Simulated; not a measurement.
# The cost of calculations on CH8Ge2

CH8Ge2 (SMILES [GeH3][CH2][GeH3]) has 11 atoms, and is taken here as neutral and with spin multiplicity 1. A run at the CCSD(T)/def2-TZVPP level (239 basis functions) took 3.4 min, on 4 threads of an Arm Neoverse V2. Every run below took under five minutes.

Neighbour distances: Ge–C 1.95 Å, Ge–H 1.54 Å, C–H 1.09 Å. Single points, run with an electronic-structure code. Hardware for each run: 4 threads of an Arm Neoverse V2.

| Method | Basis | Energy (hartree) | Correlation energy (hartree) | HOMO–LUMO gap (eV) | Dipole (D) | Wall time | Notes |
| --- | --- | --- | --- | --- | --- | --- | --- |
| BLYP-D4 | def2-TZVPP (239 functions) | −4197.00690 | – | 6.87 | – | 2.0 s |  |
| revPBE-D4 | def2-TZVPP (239 functions) | −4196.60851 | – | 7.01 | – | 2.0 s |  |
| B97M-V | def2-TZVPP (239 functions) | −4196.15608 | – | 7.41 | – | 9.0 s |  |
| r²SCAN-D4 | def2-TZVPP (239 functions) | −4196.87945 | – | 7.65 | 0.76 | 5.5 s | also forces |
| HSE06-D4 | def2-TZVPP (239 functions) | −4196.34748 | – | 8.13 | – | 3.8 s |  |
| PBE0-D4 | def2-TZVPP (239 functions) | −4196.35054 | – | 8.89 | – | 3.4 s |  |
| ωB97X-V | def2-TZVPP (239 functions) | −4196.53574 | – | 13.06 | – | 9.0 s |  |
| PBE-QIDH | def2-TZVPP (239 functions) | −4195.68892 | – | – | – | 6.5 s | 19 frozen orbitals |
| MP2 | def2-QZVPP (475 functions) | −4194.60218 | −1.25418 | – | – | 29 s | 19 frozen orbitals |
| RPA@PBE | def2-TZVPP (239 functions) | −4194.38848 | −1.19403 | – | – | 5.5 s | 19 frozen orbitals |
| CCSD(T) | def2-TZVPP (239 functions) | −4194.04034 | −0.77869 | – | – | 3.4 min | 19 frozen orbitals |

At the same numerical settings on the same kind of machine, PBE-QIDH/def2-TZVPP took about 3.3 times as long as BLYP-D4/def2-TZVPP, RPA@PBE/def2-TZVPP about 2.8 times and CCSD(T)/def2-TZVPP about 100 times. No ratio to BLYP-D4/def2-TZVPP is drawn for r²SCAN-D4/def2-TZVPP or MP2/def2-QZVPP, since the runs differ in settings.

The CCSD(T)/def2-TZVPP run was launched with `dft run in.yaml --threads 4 --pin off --events-out ev --progress --plain --max-ram 10444MiB`.

Each time is the wall time of a single run on a shared host, where other jobs can slow it. The program was a development build of December 2026, and later builds may differ in speed. Unless noted, its times include a search for a lower state from other starts. The results hold for the settings shown, and need not be converged.
